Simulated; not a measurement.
# The cost of calculations on Al15As15H34

Al15As15H34 has 64 atoms, and is taken here as neutral and with spin multiplicity 3, which need not be its ground state. A run at the PBE0-D4/def2-SVP level (920 basis functions) took 27 s, on one NVIDIA H100 GPU and 11 threads of an AMD EPYC 7R13 (Zen 3). Every run below took under a minute.

Neighbour distances: Al–As 2.40 to 2.98 Å, Al–Al 2.98 Å, As–H 1.52 to 1.54 Å, Al–H 1.59 to 1.72 Å. Single points, run with an electronic-structure code. Settings: def2-SVP (920 functions); unrestricted; no search from other starts; density fitting. Each run used one NVIDIA H100 GPU and 11 threads of an AMD EPYC 7R13 (Zen 3).

| Method | Energy (hartree) | Wall time | Notes |
| --- | --- | --- | --- |
| PBE-D4 | −37183.61895 | 16 s | started from an earlier run |
| PBE0-D4 | −37185.01609 | 27 s |  |

No ratio is drawn from the two times, since the runs differ in settings.

The PBE0-D4 run was launched with `dft run in.yaml --threads 11 --pin off --events-out ev --progress --plain --max-ram 110592MiB --backend cuda --devices 0, --max-vram 75GiB`.

Each time is the wall time of a single run on a host shared with other jobs, which makes it rough. The program was a development build of December 2026, and later builds may differ in speed. The results hold for the settings shown, and need not be converged.
